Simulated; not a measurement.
# The cost of calculations on GeBr3Cl

GeBr3Cl has 5 atoms, and is taken here as neutral and with spin multiplicity 3, which need not be its ground state. A run at the CCSD(T)/def2-SVP level (146 basis functions) needed 4.4 min, on 2 threads of an Intel Xeon Platinum 8259CL (Cascade Lake). Every run below took under five minutes.

Neighbour distances: Br–Br 2.91 Å, Ge–Br 2.35 to 2.79 Å, Ge–Cl 2.17 Å. Single points, computed with an electronic-structure code. Settings: unrestricted. Each run used 2 threads of an Intel Xeon Platinum 8259CL (Cascade Lake).
- MP2 (def2-TZVPP, 234 functions; 41 frozen orbitals): 74 s; energy −10253.43276 hartree, correlation energy −1.22921 hartree
- CCSD(T) (def2-SVP, 146 functions; 41 frozen orbitals): 4.4 min; energy −10251.89112 hartree, correlation energy −1.06076 hartree

No cost ratio is given, since the runs differ in settings.

The CCSD(T)/def2-SVP run was launched with `dft run input.yaml --threads 2 --pin off --max-ram 6090MiB --events-out events.jsonl --progress --plain --runs-dir runs`.

Times are wall-clock times, each measured once on a host shared with other jobs, which makes it rough. The times of the program are those of a development build of December 2026. Unless noted, its times include a search for a lower state from other starts. Results belong to these settings; their convergence is not shown here.
